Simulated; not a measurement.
# C5H8B2 at 2 levels of theory: results, times and hardware

C5H8B2 (SMILES BC(BC#C)C=C) has 15 atoms, and is taken here as neutral and with spin multiplicity 1. A run at the r²SCAN-D4/def2-SVP level (138 basis functions) took 1.3 s, on 4 threads of an Arm Neoverse V2. Every run below took under ten seconds.

Neighbour distances: C–C 1.21 to 1.49 Å, B–C 1.50 to 1.59 Å, C–H 1.05 to 1.09 Å, B–H 1.17 Å. Single points, run with an electronic-structure code. Each run used 4 threads of an Arm Neoverse V2.
- r²SCAN-D4 (def2-SVP, 138 functions; no search from other starts): 1.3 s; energy −244.58103 hartree
- HF (STO-3G, 43 functions): 0.14 s; energy −240.29288 hartree

No cost ratio is given, since the runs differ in settings.

The r²SCAN-D4/def2-SVP run was launched with `dft run input.yaml --threads 4 --pin off --max-ram 7830MiB --events-out events.jsonl --progress --plain --runs-dir runs`.

Times are wall-clock times, each measured once on a shared host, where other jobs can slow it. The program was a development build of December 2026, and later builds may differ in speed. Unless noted, its times include a search for a lower state from other starts. The results hold for the settings shown, and need not be converged.
